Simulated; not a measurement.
# What PBE and r²SCAN cost for Rb3TlBr6

The system is a crystal of composition Rb3TlBr6. A relaxation of cell and atoms at the r²SCAN level (10 atoms, 4×4×4 k mesh) took 99 s, on 1 thread of an Arm Neoverse V1. Every run below took under five minutes.

Starting cell: 10 atoms, space group Fm-3m, edges of 8.394 Å, angles of 60°, 41.83 Å³ per atom. Relaxations of cell and atoms, run with an electronic-structure code. Settings: a 4×4×4 k mesh; no spin polarisation.

| Method | Basis | Relaxed volume (Å³/atom) | Gap (eV) | Wall time | Hardware | Notes |
| --- | --- | --- | --- | --- | --- | --- |
| PBE | PAW, 420 eV | 43.68 | 1.51 | 1.9 min | 1 thread, Intel Xeon at 2.5 GHz (Skylake/Cascade Lake) |  |
| PBEsol | PAW, 420 eV | 40.66 | 1.66 | 16 s | 4 threads, Arm Neoverse V1 | also fields on a grid |
| r²SCAN | PAW, 500 eV | 41.79 | 2.03 | 99 s | 1 thread, Arm Neoverse V1 |  |

No ratio to PBE is drawn for r²SCAN, since the runs differ in hardware and settings.

The r²SCAN run was launched with `dft run input.yaml --threads 1 --pin off --max-ram 2560MiB --backend cpu --events-out ev --progress --plain --runs-dir out`.

Times are wall-clock times, each measured once on a shared host, where other jobs can slow it. The times of the program are those of a development build of December 2026. Gaps are read on the k mesh, which can miss the band edges. Results belong to these settings; their convergence is not shown here.
